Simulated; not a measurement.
# How long does CCSD(T) take for CH2Cl2FIn?

CH2Cl2FIn (SMILES F[CH2][In]([Cl])[Cl]) has 7 atoms, and is taken here as neutral and with spin multiplicity 1. A run at the CCSD(T)/def2-SVP level (100 basis functions) needed 13 s, on 1 thread of an Intel Xeon Platinum 8488C (Sapphire Rapids). Every run below took under a minute.

Neighbour distances: In–Cl 2.34 to 2.35 Å, In–C 2.18 Å, C–F 1.36 Å, C–H 1.10 Å. Single points, run with an electronic-structure code. Settings: core potential. Each run used 1 thread of an Intel Xeon Platinum 8488C (Sapphire Rapids).
- PBE0 (def2-TZVPD, 243 functions; also forces): 15 s; energy −1249.41996 hartree, HOMO–LUMO gap 6.30 eV, dipole 3.15 D
- MP2 (def2-TZVPP, 224 functions; 16 frozen orbitals): 9.6 s; energy −1247.92721 hartree, correlation energy −1.06811 hartree
- CCSD(T) (def2-SVP, 100 functions; 16 frozen orbitals): 13 s; energy −1247.08678 hartree, correlation energy −0.72182 hartree

No ratio to PBE0/def2-TZVPD is drawn for MP2/def2-TZVPP or CCSD(T)/def2-SVP, since the runs differ in settings.

Another geometry was used too. Neighbour distances: In–Cl 2.31 Å, In–C 2.29 Å, C–F 1.37 Å, C–H 1.09 Å. Single point, run with an electronic-structure code. Settings: def2-SVP (100 functions); no search from other starts; core potential. r²SCAN-D4 took 2.3 s on 1 thread of an Intel Xeon Platinum 8488C (Sapphire Rapids). Result: energy −1249.31278 hartree, HOMO–LUMO gap 4.45 eV.

The CCSD(T)/def2-SVP run was launched with `dft run input.yaml --threads 1 --pin off --max-ram 2610MiB --events-out events.jsonl --progress --plain --runs-dir runs`.

Times are wall-clock times, each measured once on a shared host, where other jobs can slow it. The program was a development build of December 2026, and later builds may differ in speed. Unless noted, its times include a search for a lower state from other starts. Results belong to these settings; their convergence is not shown here.
